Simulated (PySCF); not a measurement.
# How long does PBE0 take for C7H4N2?

C7H4N2 (SMILES N#CC1=CC=C(C#N)C1) has 13 atoms, and is taken here as neutral and with spin multiplicity 1. A TDDFT calculation at the PBE0/def2-SVPD level (212 basis functions) finished in 32 s in PySCF, on 1 thread of an Arm Neoverse V1. Every run below took under a minute.

Neighbour distances: C–N 1.15 Å, C–C 1.36 to 1.50 Å, C–H 1.07 to 1.09 Å. TDDFT calculations with polarisability, computed with PySCF 2.14.0 (with in-house routines). Settings: density fitting. Each one ran with 1 thread of an Arm Neoverse V1.

| Method | Basis | Lowest singlet excitation (eV) | HOMO–LUMO gap (eV) | Wall time | Notes |
| --- | --- | --- | --- | --- | --- |
| PW91 | cc-pVDZ (146 functions) | 4.02 | 2.95 | 14 s | 3 singlets; continuum solvent, acetonitrile |
| CAM-B3LYP | def2-SVPD (212 functions) | 4.29 | 6.85 | 34 s | 1 singlet and 5 triplets |
| PBE0 | def2-SVPD (212 functions) | 4.20 | 4.62 | 32 s | 6 singlets and 2 triplets |

No ratio to PW91/cc-pVDZ is drawn for CAM-B3LYP/def2-SVPD or PBE0/def2-SVPD, since the runs differ in settings.

Times are wall-clock times, each measured once on a shared host, where other jobs can slow it. The results hold for the settings shown, and need not be converged.
